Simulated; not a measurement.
How long does HSE06 take for ZnGa31As32?

The system is a supercell of composition ZnGa31As32. A run at the HSE06 level (64 atoms, 1×1×1 shifted k mesh) needed 94 s, on one NVIDIA GB200 GPU and 8 threads of an Arm Neoverse V2. Every run below took under five minutes.

Cell: 64 atoms, edges of 11.320 Å, angles of 90°, 22.67 Å³ per atom. Single points with forces, populations and analysis of states, computed with an electronic-structure code. Settings: a 1×1×1 shifted k mesh; spin-polarised; symmetry off. Each run used one NVIDIA GB200 GPU and 8 threads of an Arm Neoverse V2.

Method  Basis        Gap (eV)  Largest force (eV/Å)  Net moment (μB)  Wall time
r²SCAN  PAW, 500 eV  0.02      0.121                 0.93             9.6 s
HSE06   PAW, 420 eV  –         0.260                 –                94 s

No cost ratio is given, since the runs differ in settings. At one k point in this cell, the results of HSE06 may be off.

The HSE06 run was launched with:
    dft run in.yaml --threads 8 --pin off --max-ram 118750MiB --runs-dir r --events-out ev --progress --plain --backend cuda --devices 0, --max-vram 170GiB

Each time is the wall time of a single run on a shared host, where other jobs can slow it. Other jobs may have used the GPU too. The program was a development build of December 2026, and later builds may differ in speed. With spin, its times can include a search for a lower state. Gaps lie between the cell's highest filled and lowest empty level on the k mesh. The results hold for the settings shown, and need not be converged.
